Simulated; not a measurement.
# C2H8N2O2W: results and run times by method

C2H8N2O2W has 15 atoms, and is taken here as neutral and with spin multiplicity 1. A run at the CCSD(T)/def2-SVP level (156 basis functions) took 65 s, on 4 threads of an Arm Neoverse V2, building on an earlier run. Every run below took under five minutes.

Neighbour distances include: W–O 1.93 Å, W–N 1.77 Å, C–N 1.42 Å, O–H 0.97 Å. Single points, computed with an electronic-structure code. Settings: no search from other starts; core potential; started from an earlier run. Each run used 4 threads of an Arm Neoverse V2.

| Method | Basis | Energy (hartree) | Correlation energy (hartree) | HOMO–LUMO gap (eV) | Dipole (D) | Wall time | Notes |
| --- | --- | --- | --- | --- | --- | --- | --- |
| PBE-D4 | def2-TZVP (274 functions) | −408.03303 | – | 4.21 | – | 3.0 s |  |
| r²SCAN-D4 | def2-TZVP (274 functions) | −408.22366 | – | 4.59 | – | 6.0 s |  |
| HF | def2-TZVP (274 functions) | −405.62796 | – | 12.11 | – | 2.8 s |  |
| B3LYP-D4 | def2-TZVP (274 functions) | −408.40693 | – | 5.79 | – | 4.4 s |  |
| BHLYP-D4 | def2-TZVP (274 functions) | −408.01737 | – | 8.23 | – | 4.8 s |  |
| PBE0-D4 | def2-TZVP (274 functions) | −407.96631 | – | 6.24 | 1.40 | 6.5 s | also forces |
| MP2 | def2-TZVP (274 functions) | −407.32362 | −1.69565 | – | – | 4.8 s | 6 frozen orbitals |
| RPA@PBE | def2-TZVP (274 functions) | −408.02168 | −2.49677 | – | – | 9.5 s | 6 frozen orbitals |
| CCSD(T) | def2-SVP (156 functions) | −406.64496 | −1.44530 | – | – | 65 s | 6 frozen orbitals |

No ratio to PBE-D4/def2-TZVP is drawn for the higher levels, because of different settings or a start from an earlier run.

The CCSD(T)/def2-SVP run was launched with `dft run in.yaml --threads 4 --pin off --events-out ev --progress --plain --max-ram 4787MiB`.

Each time is the wall time of a single run on a shared host, where other jobs can slow it. The times of the program are those of a development build of December 2026. The results hold for the settings shown, and need not be converged.
